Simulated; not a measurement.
# How long does r²SCAN take for GaGeHOF?

GaGeHOF (SMILES [O]=[Ge][GaH][F]) has 5 atoms, and is taken here as neutral and with spin multiplicity 2. A run at the r²SCAN-D4/def2-SVP level (97 basis functions) finished in 1.9 s, on 2 threads of an Intel Xeon 6975P-C (Granite Rapids). Every run below took under ten seconds.

Neighbour distances: Ga–Ge 2.93 Å, Ga–F 1.79 Å, Ge–O 1.58 Å, Ga–H 1.75 Å. Single points, computed with an electronic-structure code. Settings: unrestricted. Hardware for each run: 2 threads of an Intel Xeon 6975P-C (Granite Rapids).
- r²SCAN-D4 (def2-SVP, 97 functions; no search from other starts): 1.9 s; energy −4176.78226 hartree
- HF (STO-3G, 47 functions): 9.3 s; energy −4125.13108 hartree

No ratio is drawn from the two times, since the runs differ in settings. ⟨S²⟩ of the unrestricted determinant reaches 1.97, against 0.75 for a pure spin state.

The r²SCAN-D4/def2-SVP run was launched with `dft run input.yaml --threads 2 --pin off --max-ram 4350MiB --events-out events.jsonl --progress --plain --runs-dir runs`.

Times are wall-clock times, each measured once on a host shared with other jobs, which makes it rough. The program was a development build of December 2026, and later builds may differ in speed. Unless noted, its times include a search for a lower state from other starts. The results hold for the settings shown, and need not be converged.
